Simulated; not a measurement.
# CAlCl at 12 levels of theory: results, times and hardware

CAlCl has 3 atoms, and is taken here as neutral and with spin multiplicity 1. A run at the CCSD(T)/def2-QZVPP level (197 basis functions) finished in 37 s, on 1 thread of an Arm Neoverse V2.

Neighbour distances: C–Cl 1.65 Å, Al–C 1.95 Å. Single points, computed with an electronic-structure code.

| Method | Basis | Energy (hartree) | Correlation energy (hartree) | Wall time | Hardware | Notes |
| --- | --- | --- | --- | --- | --- | --- |
| PBE | cc-pVDZ (50 functions) | −740.23208 | – | 15 s | 1 thread, Arm Neoverse V1 | unrestricted |
| r²SCAN | cc-pVDZ (50 functions) | −740.52337 | – | 26 s | 1 thread, Arm Neoverse V1 | unrestricted |
| HF | cc-pVDZ (50 functions) | −739.17601 | – | 2.5 s | 1 thread, Arm Neoverse V1 | unrestricted |
| B3LYP | cc-pVDZ (50 functions) | −740.63766 | – | 8.0 s | 1 thread, Arm Neoverse V1 | unrestricted |
| PBE0 | cc-pVDZ (50 functions) | −740.29067 | – | 8.5 s | 1 thread, Arm Neoverse V1 | unrestricted |
| ωB97M-V | cc-pVDZ (50 functions) | −740.55095 | – | 23 s | 1 thread, Arm Neoverse V1 | unrestricted |
| B2PLYP | cc-pVDZ (50 functions) | −740.29570 | – | 7.0 s | 1 thread, Arm Neoverse V1 | 11 frozen orbitals; unrestricted |
| MP2 | def2-SVPD (71 functions) | −739.17672 | −0.30004 | 3.0 s | 1 thread, Arm Neoverse V1 | 11 frozen orbitals; also forces |
| RPA@PBE | cc-pVDZ (50 functions) | −739.63313 | −0.48708 | 18 s | 1 thread, Arm Neoverse V1 | 11 frozen orbitals; unrestricted |
| CCSD(T) | cc-pVDZ (50 functions) | −739.47087 | −0.33902 | 2.2 s | 1 thread, Arm Neoverse V1 | 11 frozen orbitals |
| CCSD(T) | def2-QZVPP (197 functions) | −739.64217 | −0.46290 | 37 s | 1 thread, Arm Neoverse V2 | 11 frozen orbitals |
| CCSDT(Q) | cc-pVDZ (50 functions) | −739.47939 | −0.34753 | 18 s | 1 thread, Arm Neoverse V1 | 11 frozen orbitals |
| full CI | STO-3G (23 functions) | −730.87370 | – | 2.3 s | 1 thread, Arm Neoverse V1 | 11 frozen orbitals; no search from other starts; density fitting |

At the same numerical settings on the same kind of machine, CCSDT(Q)/cc-pVDZ took about 8.2 times as long as CCSD(T)/cc-pVDZ. No ratio to CCSD(T)/cc-pVDZ is drawn for full CI/STO-3G, since the runs differ in settings. ⟨S²⟩ of the unrestricted determinant reaches 1.01, against 0.00 for a pure spin state. CCSDT(Q)/cc-pVDZ lies 8.52 millihartree below CCSD(T)/cc-pVDZ.

The CCSD(T)/def2-QZVPP run was launched with `dft run in.yaml --threads 1 --pin off --events-out ev --progress --plain --max-ram 2393MiB`.

Each time is the wall time of a single run on a host shared with other jobs, which makes it rough. The times of the program are those of a development build of December 2026. Unless noted, its times include a search for a lower state from other starts. The results hold for the settings shown, and need not be converged.
